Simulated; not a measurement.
What PBE and CCSD(T) cost for CAlO

CAlO has 3 atoms, and is taken here as neutral and with spin multiplicity 2. A run at the CCSD(T)/cc-pVTZ level (94 basis functions) took 34 s, on one NVIDIA H100 GPU and 2 threads of an AMD EPYC 7R13 (Zen 3). Every run below took under five minutes.

Neighbour distances: Al–O 1.60 Å, Al–C 1.97 Å. Single points, computed with an electronic-structure code.

Method               Basis                       Energy (hartree)  Correlation energy (hartree)  Wall time  Hardware                                            Notes
BLYP                 def2-QZVPP (184 functions)  −355.60867        –                             33 s       1 thread, Arm Neoverse V2                           unrestricted
PBE                  def2-QZVPP (184 functions)  −355.34587        –                             36 s       1 thread, Arm Neoverse V2                           unrestricted
B97M-V               def2-QZVPP (184 functions)  −355.51443        –                             1.7 min    1 thread, Arm Neoverse V2                           unrestricted
r²SCAN               def2-QZVPP (184 functions)  −355.52127        –                             79 s       1 thread, Arm Neoverse V2                           unrestricted
HF                   def2-QZVPP (184 functions)  −354.52210        –                             43 s       1 thread, Arm Neoverse V2                           unrestricted
B3LYP                def2-QZVPP (184 functions)  −355.62490        –                             18 s       1 thread, Arm Neoverse V2                           unrestricted
PBE0                 def2-QZVPP (184 functions)  −355.35309        –                             19 s       1 thread, Arm Neoverse V2                           unrestricted
ωB97M-V              def2-QZVPP (184 functions)  −355.54570        –                             58 s       1 thread, Arm Neoverse V2                           unrestricted
B2PLYP               def2-QZVPP (184 functions)  −355.41755        –                             21 s       1 thread, Arm Neoverse V2                           7 frozen orbitals; unrestricted
RPA@PBE              cc-pVDZ (46 functions)      −354.94901        −0.55540                      13 s       1 thread, Arm Neoverse V1                           7 frozen orbitals; unrestricted
FIC-NEVPT4(SD)(3,8)  6-31G (31 functions)        −354.59401        –                             13 s       1 thread, Arm Neoverse V1                           frozen core; restricted open-shell
CCSD(T)              cc-pVDZ (46 functions)      −354.79758        −0.36955                      20 s       1 thread, Arm Neoverse V1                           7 frozen orbitals; restricted open-shell
CCSD(T)              cc-pVTZ (94 functions)      −354.93071        −0.45103                      34 s       1 × NVIDIA H100 + 2 threads, AMD EPYC 7R13 (Zen 3)  7 frozen orbitals; restricted open-shell; also forces
CCSDT(Q)             cc-pVDZ (46 functions)      −354.80199        −0.37395                      2.0 min    1 thread, Arm Neoverse V1                           7 frozen orbitals; restricted open-shell

No ratio to PBE/def2-QZVPP is drawn for the higher levels, because of different hardware or settings or searches for a lower state. ⟨S²⟩ of the unrestricted determinant reaches 1.58, against 0.75 for a pure spin state. CCSDT(Q)/cc-pVDZ lies 4.41 millihartree below CCSD(T)/cc-pVDZ. The T1 diagnostic reaches 0.061, so coupled cluster is less dependable here than usual. A busy host probably lengthened the run of CCSD(T)/cc-pVTZ.

The CCSD(T)/cc-pVTZ run was launched with:
    dft run in.yaml --threads 2 --pin off --events-out ev --progress --plain --max-ram 16896MiB --backend cuda --devices 0, --max-vram 18GiB

Each time is the wall time of a single run on a host shared with other jobs, which makes it rough. Other jobs may have used the GPU too. The times of the program are those of a development build of December 2026. Unless noted, its times include a search for a lower state from other starts. Results belong to these settings; their convergence is not shown here.
